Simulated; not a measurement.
# Al2P2: results and run times by method

Al2P2 has 4 atoms, and is taken here with a charge of −1 and with spin multiplicity 2. A run at the CCSD(T)/def2-TZVPD level (172 basis functions) took 14 s, on 4 threads of an Intel Xeon 6975P-C (Granite Rapids), building on an earlier run. Every run below took under a minute.

Neighbour distances: P–P 2.22 Å, Al–P 2.43 Å. Single points, computed with an electronic-structure code. Settings: def2-TZVPD (172 functions); unrestricted; no search from other starts; started from an earlier run. Each one ran with 2 threads of an AMD EPYC 7R43 (Zen 3).

| Method | Energy (hartree) | Correlation energy (hartree) | Wall time | Notes |
| --- | --- | --- | --- | --- |
| PBE-D4 | −1167.11431 | – | 8.0 s |  |
| revPBE-D4 | −1167.47039 | – | 11 s |  |
| B97M-V | −1167.38745 | – | 27 s |  |
| r²SCAN-D4 | −1167.57418 | – | 20 s | also forces |
| HF | −1165.39277 | – | 23 s | also forces |
| B3LYP-D4 | −1167.76089 | – | 16 s |  |
| HSE06-D4 | −1167.17964 | – | 16 s |  |
| ωB97M-V | −1167.60781 | – | 40 s |  |
| B2PLYP | −1167.19416 | – | 18 s | 20 frozen orbitals |
| MP2 | −1165.81298 | −0.42020 | 12 s | 20 frozen orbitals |
| RPA@PBE | −1166.07710 | −0.73519 | 14 s | 20 frozen orbitals |

No ratio to PBE-D4 is drawn for the higher levels, because of different settings or a start from an earlier run. The highest filled level lies above zero in at least one run, where the extra charge is then held only by the finite basis.

Another geometry was used too. Neighbour distances: P–P 2.07 Å, Al–P 2.52 Å. Single points, computed with an electronic-structure code. Settings: def2-TZVPD (172 functions); unrestricted; no search from other starts; started from an earlier run. Each one ran with 4 threads of an Intel Xeon 6975P-C (Granite Rapids).

| Method | Energy (hartree) | Correlation energy (hartree) | Wall time | Notes |
| --- | --- | --- | --- | --- |
| PBE-D4 | −1167.10196 | – | 1.4 s |  |
| CCSD(T) | −1165.86606 | −0.48519 | 14 s | 20 frozen orbitals |

No cost ratio is given, since the runs differ in settings. The highest filled level lies above zero in at least one run, where the extra charge is then held only by the finite basis.

The CCSD(T) run was launched with `dft run in.yaml --threads 4 --pin off --events-out ev --progress --plain --max-ram 3916MiB`.

Times are wall-clock times, each measured once on a shared host, where other jobs can slow it. The program was a development build of December 2026, and later builds may differ in speed. Results belong to these settings; their convergence is not shown here.
